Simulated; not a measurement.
# CH6InSi at 2 levels of theory: results, times and hardware

CH6InSi has 9 atoms, and is taken here with a charge of +1 and with spin multiplicity 1. A run at the r²SCAN-D4/def2-SVP level (88 basis functions) finished in 1.4 s, on 2 threads of an Intel Xeon Platinum 8259CL (Cascade Lake). Every run below took under ten seconds.

Neighbour distances: In–Si 3.01 Å, Si–C 1.92 Å, Si–H 1.49 Å, C–H 1.09 to 1.10 Å. No bond of normal length joins CH4InSi, H and H, which come within 0.82 Å. Single points, computed with an electronic-structure code. Each run used 2 threads of an Intel Xeon Platinum 8259CL (Cascade Lake).

| Method | Basis | Energy (hartree) | HOMO–LUMO gap (eV) | Wall time | Notes |
| --- | --- | --- | --- | --- | --- |
| r²SCAN-D4 | def2-SVP (88 functions) | −520.92256 | 2.14 | 1.4 s | no search from other starts; core potential |
| HF | STO-3G (47 functions) | −6009.13360 | – | 0.54 s |  |

No ratio is drawn from the two times, since the runs differ in settings.

The r²SCAN-D4/def2-SVP run was launched with `dft run input.yaml --threads 2 --pin off --max-ram 4350MiB --events-out events.jsonl --progress --plain --runs-dir runs`.

Each time is the wall time of a single run on a shared host, where other jobs can slow it. The program was a development build of December 2026, and later builds may differ in speed. Unless noted, its times include a search for a lower state from other starts. Results belong to these settings; their convergence is not shown here.
